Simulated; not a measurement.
# C4H2F2Zr: results and run times by method

C4H2F2Zr (SMILES C#[C][Zr]([F])([F])[C]#C) has 9 atoms, and is taken here as neutral and with spin multiplicity 3, which need not be its ground state. A run at the PBE0/def2-SVPD level (176 basis functions) finished in 59 s, on 2 threads of an Intel Xeon Platinum 8488C (Sapphire Rapids).

Neighbour distances: Zr–F 1.89 Å, Zr–C 2.17 Å, C–C 1.23 Å, C–H 1.08 Å. Single point, computed with an electronic-structure code. Settings: def2-SVPD (176 functions); unrestricted; core potential. PBE0 took 59 s on 2 threads of an Intel Xeon Platinum 8488C (Sapphire Rapids). Result: energy −399.61767 hartree.

Another geometry was used too. Neighbour distances: Zr–F 1.88 Å, Zr–C 2.20 Å, C–C 1.21 Å, C–H 1.06 Å. Single point, run with an electronic-structure code. Settings: def2-SVP (125 functions); unrestricted; no search from other starts; core potential. r²SCAN-D4 took 9.6 s on 2 threads of an Intel Xeon Platinum 8488C (Sapphire Rapids). Result: energy −399.84283 hartree.

The PBE0/def2-SVPD run was launched with `dft run input.yaml --threads 2 --pin off --max-ram 5220MiB --events-out events.jsonl --progress --plain --runs-dir runs`.

Times are wall-clock times, each measured once on a shared host, where other jobs can slow it. The program was a development build of December 2026, and later builds may differ in speed. Unless noted, its times include a search for a lower state from other starts. The results hold for the settings shown, and need not be converged.
